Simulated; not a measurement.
# Al3H9O9 at 7 levels of theory: results, times and hardware

Al3H9O9 has 21 atoms, and is taken here as neutral and with spin multiplicity 1. A run at the CCSD(T)/def2-SVP level (225 basis functions) needed 5.5 s, on one NVIDIA H100 GPU and 2 threads of an AMD EPYC 7R13 (Zen 3), building on an earlier run.

Neighbour distances: Al–Al 2.76 Å, Al–O 1.71 to 1.95 Å, O–H 0.96 to 0.97 Å. Single points, run with an electronic-structure code. Settings: no search from other starts; started from an earlier run. Each one ran with one NVIDIA H100 GPU and 2 threads of an AMD EPYC 7R13 (Zen 3).

| Method | Basis | Energy (hartree) | Correlation energy (hartree) | HOMO–LUMO gap (eV) | Dipole (D) | Wall time | Notes |
| --- | --- | --- | --- | --- | --- | --- | --- |
| PBE-D4 | def2-TZVP (444 functions) | −1409.61075 | – | 5.08 | – | 2.6 s | density fitting |
| r²SCAN-D4 | def2-TZVP (444 functions) | −1410.34548 | – | 6.04 | – | 3.4 s | density fitting |
| HF | def2-TZVP (444 functions) | −1405.77626 | – | 14.85 | – | 2.9 s | density fitting |
| PBE0-D4 | def2-TZVP (444 functions) | −1409.67702 | – | 7.66 | 1.23 | 3.9 s | density fitting; also forces |
| MP2 | def2-TZVP (444 functions) | −1408.17362 | −2.39707 | – | – | 4.3 s | 24 frozen orbitals |
| RPA@PBE | def2-TZVP (444 functions) | −1409.25168 | −3.61888 | – | – | 6.5 s | 24 frozen orbitals |
| CCSD(T) | def2-SVP (225 functions) | −1406.64716 | −1.97628 | – | – | 5.5 s | 24 frozen orbitals |

No ratio to PBE-D4/def2-TZVP is drawn for the higher levels, because of different settings or a start from an earlier run. A busy host probably lengthened the run of HF/def2-TZVP.

The CCSD(T)/def2-SVP run was launched with `dft run in.yaml --threads 2 --pin off --events-out ev --progress --plain --max-ram 22528MiB --backend cuda --devices 0, --max-vram 18GiB`.

Times are wall-clock times, each measured once on a shared host, where other jobs can slow it. Other jobs may have used the GPU too. The program was a development build of December 2026, and later builds may differ in speed. Results belong to these settings; their convergence is not shown here.
